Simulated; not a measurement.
# The cost of calculations on Cu8O

The system is a crystal of composition Cu8O. A relaxation of cell and atoms at the r²SCAN level (9 atoms, 8×8×8 k mesh) took 17 min, on 2 threads of an Arm Neoverse N1.

Starting cell: 9 atoms, space group Cmmm, edges of 4.418, 4.418 and 5.437 Å, angles of 90°, 90° and 91.3°, 11.79 Å³ per atom. Relaxations of cell and atoms, run with an electronic-structure code. Settings: an 8×8×8 k mesh; no spin polarisation. Hardware for each run: 2 threads of an Arm Neoverse N1.
- LDA (plane waves to 420 eV with PAW; also fields on a grid): 11 min; relaxed volume 10.86 Å³/atom, no gap
- PBE (plane waves to 420 eV with PAW; also fields on a grid): 7.9 min; relaxed volume 11.96 Å³/atom, no gap
- r²SCAN (plane waves to 500 eV with PAW): 17 min; relaxed volume 11.47 Å³/atom, no gap

No ratio to PBE is drawn for r²SCAN, since the runs differ in settings.

The r²SCAN run was launched with `dft run input.yaml --threads 2 --pin off --max-ram 5120MiB --backend cpu --events-out ev --progress --plain --runs-dir out`.

Times are wall-clock times, each measured once on a shared host, where other jobs can slow it. The times of the program are those of a development build of December 2026. The results hold for the settings shown, and need not be converged.
